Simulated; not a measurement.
What r²SCAN and CCSD(T) cost for C5H6ClF3

C5H6ClF3 (SMILES FC(F)(F)CC=CCCl) has 15 atoms, and is taken here as neutral and with spin multiplicity 1. A run at the CCSD(T)/def2-SVP level (160 basis functions) took 90 s, on 4 threads of an Arm Neoverse V1.

Neighbour distances: C–Cl 1.82 Å, C–F 1.34 to 1.35 Å, C–C 1.34 to 1.52 Å, C–H 1.10 Å. Single points, computed with an electronic-structure code. Hardware for each run: 4 threads of an Arm Neoverse V1.

Method   Basis                       Energy (hartree)  Correlation energy (hartree)  Wall time  Notes
MP2      def2-TZVPP (374 functions)  −952.61610        −1.74601                      15 s       13 frozen orbitals
CCSD(T)  def2-SVP (160 functions)    −951.57717        −1.45497                      90 s       13 frozen orbitals

No cost ratio is given, since the runs differ in settings.

Another geometry was used too. Neighbour distances: C–Cl 1.80 Å, C–F 1.34 Å, C–C 1.32 to 1.52 Å, C–H 1.08 to 1.09 Å. Single point, run with an electronic-structure code. Settings: def2-SVP (160 functions); no search from other starts. r²SCAN-D4 took 3.0 s on 4 threads of an Arm Neoverse V1. Result: energy −953.08403 hartree.

The CCSD(T)/def2-SVP run was launched with:
    dft run input.yaml --threads 4 --pin off --max-ram 7830MiB --events-out events.jsonl --progress --plain --runs-dir runs

Times are wall-clock times, each measured once on a host shared with other jobs, which makes it rough. The program was a development build of December 2026, and later builds may differ in speed. Unless noted, its times include a search for a lower state from other starts. Results belong to these settings; their convergence is not shown here.
